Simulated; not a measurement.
# What PBE and PBE0 cost for Cs4Cl4

Cs4Cl4 has 8 atoms, and is taken here with a charge of −1 and with spin multiplicity 2. A run at the PBE0-D4/def2-TZVPD level (312 basis functions) finished in 2.1 min, on 4 threads of an Arm Neoverse N1. Every run below took under five minutes.

Neighbour distances: Cs–Cs 4.75 to 4.76 Å, Cs–Cl 3.29 Å. Single points, run with an electronic-structure code. Settings: def2-TZVPD (312 functions); unrestricted; no search from other starts; core potential. Each run used 4 threads of an Arm Neoverse N1.

| Method | Energy (hartree) | Wall time | Notes |
| --- | --- | --- | --- |
| PBE-D4 | −1921.26256 | 44 s | started from an earlier run |
| PBE0-D4 | −1921.38500 | 2.1 min |  |

No cost ratio is given, since the runs differ in settings. The highest filled level lies above zero in at least one run, where the extra charge is then held only by the finite basis.

The PBE0-D4 run was launched with `dft run in.yaml --threads 4 --pin off --events-out ev --progress --plain --max-ram 8704MiB`.

Times are wall-clock times, each measured once on a host shared with other jobs, which makes it rough. The program was a development build of December 2026, and later builds may differ in speed. The results hold for the settings shown, and need not be converged.
